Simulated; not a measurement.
# How long does r²SCAN take for C5H5F2O?

C5H5F2O (SMILES FCO[c+]1cc1CF) has 13 atoms, and is taken here with a charge of +1 and with spin multiplicity 1. A run at the r²SCAN-D4/def2-SVP level (137 basis functions) needed 1.8 s, on 4 threads of an Arm Neoverse V1.

Neighbour distances: C–F 1.34 to 1.35 Å, C–O 1.26 to 1.43 Å, C–C 1.37 to 1.45 Å, C–H 1.07 to 1.10 Å. Single points, computed with an electronic-structure code. Each one ran with 4 threads of an Arm Neoverse V1.

| Method | Basis | Energy (hartree) | Wall time | Notes |
| --- | --- | --- | --- | --- |
| r²SCAN-D4 | def2-SVP (137 functions) | −467.47874 | 1.8 s | no search from other starts |
| HF | STO-3G (45 functions) | −459.55159 | 0.18 s |  |

No cost ratio is given, since the runs differ in settings.

The r²SCAN-D4/def2-SVP run was launched with `dft run input.yaml --threads 4 --pin off --max-ram 7830MiB --events-out events.jsonl --progress --plain --runs-dir runs`.

Times are wall-clock times, each measured once on a shared host, where other jobs can slow it. The program was a development build of December 2026, and later builds may differ in speed. Unless noted, its times include a search for a lower state from other starts. The results hold for the settings shown, and need not be converged.
